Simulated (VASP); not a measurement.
Timings for V2F: PBE and r²SCAN

The system is a crystal of composition V2F. A run at the r²SCAN level (3 atoms, 7×7×4 k mesh) finished in 4.0 min in VASP, with 1 MPI rank on an Intel Xeon. Every run below took under five minutes.

Cell: 3 atoms, space group P-3m1, edges of 2.985, 2.985 and 4.874 Å, angles of 90°, 90° and 120°, 12.54 Å³ per atom. Single points with forces, stress and populations, computed with VASP 6.6.1. Settings: a 7×7×4 k mesh; spin-polarised.

Method  Basis                  Gap (eV)  Pressure (GPa)  Largest force (eV/Å)  Wall time  Hardware
PBE     PAW (F, V_sv), 600 eV  none      1.5             2.673                 66 s       1 MPI rank, AMD EPYC 9R45 (Zen 5)
r²SCAN  PAW (F, V_sv), 660 eV  none      9.6             2.284                 4.0 min    1 MPI rank, Intel Xeon

No ratio is drawn from the two times, since the runs differ in hardware and settings. The forces show that the atoms are well away from equilibrium. The time of r²SCAN includes a first step with PBE, which took 50 s.

Each step of the r²SCAN run was launched with:
    mpirun -np 1 vasp_std > vasp.out

Each time is the wall time of a single run on a shared host, where other jobs can slow it. The results hold for the settings shown, and need not be converged.
